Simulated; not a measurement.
C8H14FNOZr: results and run times by method

C8H14FNOZr has 26 atoms, and is taken here as neutral and with spin multiplicity 1. A run at the CCSD(T)/def2-TZVPP level (593 basis functions) took 95 s, on one NVIDIA H100 GPU and 11 threads of an AMD EPYC 7R13 (Zen 3). Every run below took under five minutes.

Neighbour distances include: Zr–F 1.94 Å, Zr–O 1.92 Å, Zr–N 2.04 Å, Zr–C 2.53 to 3.12 Å. Single points, computed with an electronic-structure code. Settings: core potential. Each run used one NVIDIA H100 GPU and 11 threads of an AMD EPYC 7R13 (Zen 3).

Method     Basis                        Energy (hartree)  Correlation energy (hartree)  HOMO–LUMO gap (eV)  Dipole (D)  Wall time  Notes
LDA        def2-TZVPP (593 functions)   −585.93808        –                             3.57                –           6.0 s
BLYP-D4    def2-TZVPP (593 functions)   −590.38815        –                             3.70                –           7.5 s
B97M-V     def2-TZVPP (593 functions)   −590.53496        –                             4.15                –           7.5 s
r²SCAN-D4  def2-TZVPP (593 functions)   −590.31053        –                             4.07                2.46        6.5 s      also forces
BHLYP-D4   def2-TZVPP (593 functions)   −590.19390        –                             7.83                –           3.8 s
HSE06-D4   def2-TZVPP (593 functions)   −589.92612        –                             4.98                –           3.5 s
PBE0       def2-TZVPP (593 functions)   −589.93466        –                             –                   –           5.5 s
PBE-QIDH   def2-TZVPP (593 functions)   −589.81242        –                             –                   –           8.0 s      11 frozen orbitals
MP2        def2-QZVPP (1128 functions)  −589.40665        −2.60358                      –                   –           13 s       11 frozen orbitals
RPA@PBE    def2-TZVPP (593 functions)   −590.40966        −3.77926                      –                   –           11 s       11 frozen orbitals
CCSD(T)    def2-TZVPP (593 functions)   −589.34133        −2.56653                      –                   –           95 s       11 frozen orbitals

No ratio to LDA/def2-TZVPP is drawn for the higher levels, because of different settings or a GPU on a shared host.

The CCSD(T)/def2-TZVPP run was launched with:
    dft run in.yaml --threads 11 --pin off --events-out ev --progress --plain --max-ram 174080MiB --backend cuda --devices 0, --max-vram 75GiB

Each time is the wall time of a single run on a host shared with other jobs, which makes it rough. The times of the program are those of a development build of December 2026. Unless noted, its times include a search for a lower state from other starts. The results hold for the settings shown, and need not be converged.
